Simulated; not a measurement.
# C2BeS2: results and run times by method

C2BeS2 (SMILES S=C=[C]1[Be][S]1) has 5 atoms, and is taken here as neutral and with spin multiplicity 3, which need not be its ground state. A run at the r²SCAN-D4/def2-SVP level (73 basis functions) finished in 4.2 s, on 2 threads of an Arm Neoverse N1. Every run below took under ten seconds.

Neighbour distances: C–S 1.58 to 1.69 Å, Be–S 2.00 Å, C–C 1.27 Å, Be–C 1.78 Å. Single points, computed with an electronic-structure code. Settings: unrestricted. Hardware for each run: 2 threads of an Arm Neoverse N1.
- r²SCAN-D4 (def2-SVP, 73 functions; no search from other starts): 4.2 s; energy −886.82512 hartree
- HF (STO-3G, 33 functions): 0.95 s; energy −875.51011 hartree

No ratio is drawn from the two times, since the runs differ in settings.

The r²SCAN-D4/def2-SVP run was launched with `dft run input.yaml --threads 2 --pin off --max-ram 4350MiB --events-out events.jsonl --progress --plain --runs-dir runs`.

Times are wall-clock times, each measured once on a host shared with other jobs, which makes it rough. The program was a development build of December 2026, and later builds may differ in speed. Unless noted, its times include a search for a lower state from other starts. The results hold for the settings shown, and need not be converged.
